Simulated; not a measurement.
# What PBE and PBE0 cost for SeS2

SeS2 has 3 atoms, and is taken here with a charge of −1 and with spin multiplicity 2. A run at the PBE0-D4/def2-TZVPD level (149 basis functions) needed 3.0 s, on 4 threads of an Arm Neoverse V1.

Neighbour distances: Se–S 2.06 Å, S–S 1.91 Å. Single points, run with an electronic-structure code. Settings: def2-TZVPD (149 functions); unrestricted. Each run used 4 threads of an Arm Neoverse V1.
- PBE-D4 (no search from other starts; started from an earlier run): 1.8 s; energy −3197.36397 hartree
- r²SCAN-D4 (no search from other starts; started from an earlier run): 4.5 s; energy −3197.98921 hartree
- PBE0-D4: 3.0 s; energy −3197.49354 hartree

No ratio to PBE-D4 is drawn for r²SCAN-D4 or PBE0-D4, because of different settings or a start from an earlier run. The highest filled level lies above zero in at least one run, where the extra charge is then held only by the finite basis.

The PBE0-D4 run was launched with `dft run in.yaml --threads 4 --pin off --events-out ev --progress --plain --max-ram 3916MiB`.

Times are wall-clock times, each measured once on a host shared with other jobs, which makes it rough. The program was a development build of December 2026, and later builds may differ in speed. Unless noted, its times include a search for a lower state from other starts. Results belong to these settings; their convergence is not shown here.
